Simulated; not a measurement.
# How long does MP2 take for B13?

B13 has 13 atoms, and is taken here as neutral and with spin multiplicity 2. A run at the MP2/def2-SVP level (182 basis functions) finished in 7.0 s, on 4 threads of an Arm Neoverse V1, building on an earlier run. Every run below took under five minutes.

Neighbour distances: B–B 1.55 to 1.92 Å. Single points, run with an electronic-structure code. Settings: unrestricted; no search from other starts. Hardware for each run: 4 threads of an Arm Neoverse V1.

| Method | Basis | Energy (hartree) | Correlation energy (hartree) | Dipole (D) | Wall time | Notes |
| --- | --- | --- | --- | --- | --- | --- |
| PBE-D4 | def2-TZVP (403 functions) | −322.42510 | – | – | 20 s | started from an earlier run |
| r²SCAN-D4 | def2-TZVP (403 functions) | −322.70731 | – | 0.23 | 39 s | started from an earlier run; also forces |
| HF | def2-TZVP (403 functions) | −320.59488 | – | – | 3.2 min | started from an earlier run |
| B3LYP-D4 | 6-31G (117 functions) | −322.73014 | – | – | 5.5 s |  |
| PBE0-D4 | def2-TZVP (403 functions) | −322.46319 | – | – | 53 s | started from an earlier run |
| ωB97X-V | def2-TZVP (403 functions) | −322.77619 | – | – | 3.9 min | started from an earlier run |
| MP2 | def2-SVP (182 functions) | −321.35500 | −1.09395 | – | 7.0 s | 13 frozen orbitals; started from an earlier run |

No ratio to PBE-D4/def2-TZVP is drawn for the higher levels, because of different settings or a start from an earlier run.

The MP2/def2-SVP run was launched with `dft run in.yaml --threads 4 --pin off --events-out ev --progress --plain --max-ram 6963MiB`.

Each time is the wall time of a single run on a host shared with other jobs, which makes it rough. The program was a development build of December 2026, and later builds may differ in speed. The results hold for the settings shown, and need not be converged.
